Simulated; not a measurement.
# CH2FSn: results and run times by method

CH2FSn has 5 atoms, and is taken here with a charge of +1 and with spin multiplicity 1. A run at the r²SCAN-D4/def2-SVP level (64 basis functions) needed 8.4 s, on 2 threads of an Intel Xeon Platinum 8259CL (Cascade Lake). Every run below took under ten seconds.

Neighbour distances: Sn–C 2.21 Å, F–H 0.95 Å, C–H 1.09 Å. No bond of normal length joins CHSn and HF, which come within 2.73 Å. Single points, run with an electronic-structure code. Each run used 2 threads of an Intel Xeon Platinum 8259CL (Cascade Lake).
- r²SCAN-D4 (def2-SVP, 64 functions; no search from other starts; core potential): 8.4 s; energy −352.88997 hartree, HOMO–LUMO gap 0.08 eV
- HF (STO-3G, 39 functions): 1.3 s; energy −6099.46605 hartree

No cost ratio is given, since the runs differ in settings.

The r²SCAN-D4/def2-SVP run was launched with `dft run input.yaml --threads 2 --pin off --max-ram 4350MiB --events-out events.jsonl --progress --plain --runs-dir runs`.

Each time is the wall time of a single run on a host shared with other jobs, which makes it rough. The times of the program are those of a development build of December 2026. Unless noted, its times include a search for a lower state from other starts. The results hold for the settings shown, and need not be converged.
